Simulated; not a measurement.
# What HF and r²SCAN cost for C5H3ClO2S

C5H3ClO2S (SMILES O=c1ccsc(Cl)c1O) has 12 atoms, and is taken here as neutral and with spin multiplicity 1. A run at the r²SCAN-D4/def2-SVP level (149 basis functions) finished in 2.9 s, on 4 threads of an Arm Neoverse V1. Every run below took under ten seconds.

Neighbour distances include: C–Cl 1.75 Å, C–S 1.72 to 1.74 Å, C–O 1.22 to 1.34 Å, C–C 1.34 to 1.49 Å. Single points, run with an electronic-structure code. Hardware for each run: 4 threads of an Arm Neoverse V1.

| Method | Basis | Energy (hartree) | Wall time | Notes |
| --- | --- | --- | --- | --- |
| r²SCAN-D4 | def2-SVP (149 functions) | −1200.39227 | 2.9 s | no search from other starts |
| HF | STO-3G (56 functions) | −1184.13983 | 0.28 s |  |

No cost ratio is given, since the runs differ in settings.

The r²SCAN-D4/def2-SVP run was launched with `dft run input.yaml --threads 4 --pin off --max-ram 7830MiB --events-out events.jsonl --progress --plain --runs-dir runs`.

Times are wall-clock times, each measured once on a host shared with other jobs, which makes it rough. The times of the program are those of a development build of December 2026. Unless noted, its times include a search for a lower state from other starts. The results hold for the settings shown, and need not be converged.
